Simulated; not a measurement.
What HF and r²SCAN cost for CuSi2H4Cl

CuSi2H4Cl (SMILES Cl[SiH2][SiH+][CuH-]) has 8 atoms, and is taken here as neutral and with spin multiplicity 1. A run at the r²SCAN-D4/def2-SVP level (105 basis functions) needed 3.6 s, on 2 threads of an Arm Neoverse V2. Every run below took under ten seconds.

Neighbour distances include: Cu–Si 2.27 Å, Si–Cl 2.04 Å, Si–Si 2.37 Å, Cu–H 1.55 Å. Single points, run with an electronic-structure code. Each run used 2 threads of an Arm Neoverse V2.

Method     Basis                     Energy (hartree)  HOMO–LUMO gap (eV)  Wall time  Notes
r²SCAN-D4  def2-SVP (105 functions)  −2681.42328       0.59                3.6 s      no search from other starts
HF         STO-3G (49 functions)     −2648.44414       –                   2.4 s

No ratio is drawn from the two times, since the runs differ in settings.

The r²SCAN-D4/def2-SVP run was launched with:
    dft run input.yaml --threads 2 --pin off --max-ram 4350MiB --events-out events.jsonl --progress --plain --runs-dir runs

Times are wall-clock times, each measured once on a shared host, where other jobs can slow it. The times of the program are those of a development build of December 2026. Unless noted, its times include a search for a lower state from other starts. The results hold for the settings shown, and need not be converged.
